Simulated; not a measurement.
# C6H18W2: results and run times by method

C6H18W2 has 26 atoms, and is taken here as neutral and with spin multiplicity 3, which need not be its ground state. A run at the PBE0-D4/def2-TZVP level (374 basis functions) finished in 2.5 min, on 4 threads of an Arm Neoverse V2.

Neighbour distances: W–W 2.31 Å, W–C 2.11 Å, C–H 1.10 to 1.11 Å. Single points, run with an electronic-structure code. Settings: def2-TZVP (374 functions); unrestricted; no search from other starts; core potential. Each run used 4 threads of an Arm Neoverse V2.

| Method | Energy (hartree) | Wall time | Notes |
| --- | --- | --- | --- |
| PBE-D4 | −373.41541 | 39 s | started from an earlier run |
| r²SCAN-D4 | −373.58248 | 84 s | started from an earlier run |
| PBE0-D4 | −373.33855 | 2.5 min |  |

No ratio to PBE-D4 is drawn for r²SCAN-D4 or PBE0-D4, because of different settings or a start from an earlier run.

The PBE0-D4 run was launched with `dft run in.yaml --threads 4 --pin off --events-out ev --progress --plain --max-ram 6963MiB`.

Times are wall-clock times, each measured once on a shared host, where other jobs can slow it. The program was a development build of December 2026, and later builds may differ in speed. Results belong to these settings; their convergence is not shown here.
